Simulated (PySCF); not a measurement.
What CAM-B3LYP and PBE0 cost for C9H12O

C9H12O (SMILES CC(C)Oc1ccccc1) has 22 atoms, and is taken here as neutral and with spin multiplicity 1. An NMR calculation at the PBE0/pcSseg-1 level (230 basis functions) needed 53 s in PySCF, on 1 thread of an AMD EPYC 7B13 (Zen 3).

Neighbour distances: C–O 1.36 to 1.42 Å, C–C 1.38 to 1.53 Å, C–H 1.08 to 1.10 Å. NMR calculation with field gradients and fields on a grid, computed with PySCF 2.14.0 (with in-house routines). Settings: pcSseg-1 (230 functions); density fitting; continuum solvent, chloroform. PBE0 took 53 s on 1 thread of an AMD EPYC 7B13 (Zen 3). Result: mean C shielding 85.2 ppm, mean H shielding 27.53 ppm, HOMO–LUMO gap 6.26 eV.

Another geometry was used too. Neighbour distances: C–O 1.35 to 1.42 Å, C–C 1.39 to 1.52 Å, C–H 1.09 to 1.11 Å. Single point, run with PySCF 2.14.0 (with in-house routines). Settings: def2-SVPD (299 functions); density fitting; continuum solvent, chloroform. CAM-B3LYP took 53 s on 1 thread of an Arm Neoverse V1. Result: energy −424.89226 hartree, HOMO–LUMO gap 8.42 eV, dipole 1.89 D.

Times are wall-clock times, each measured once on a shared host, where other jobs can slow it. Results belong to these settings; their convergence is not shown here.
